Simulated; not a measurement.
What PBE and PBE0 cost for Be7O7

Be7O7 has 14 atoms, and is taken here with a charge of +1 and with spin multiplicity 2. A run at the PBE0-D4/def2-TZVP level (350 basis functions) took 2.1 min, on 4 threads of an Arm Neoverse V1, building on an earlier run. Every run below took under five minutes.

Neighbour distances: Be–O 1.46 to 1.65 Å, Be–Be 2.10 to 2.34 Å. Single points, computed with an electronic-structure code. Settings: def2-TZVP (350 functions); unrestricted; no search from other starts; started from an earlier run. Hardware for each run: 4 threads of an Arm Neoverse V1.

Method   Energy (hartree)  Wall time
PBE-D4   −629.84086        16 s
PBE0-D4  −629.83784        2.1 min

No ratio is drawn from the two times, because of a start from an earlier run.

The PBE0-D4 run was launched with:
    dft run in.yaml --threads 4 --pin off --events-out ev --progress --plain --max-ram 4787MiB

Each time is the wall time of a single run on a shared host, where other jobs can slow it. The times of the program are those of a development build of December 2026. Results belong to these settings; their convergence is not shown here.
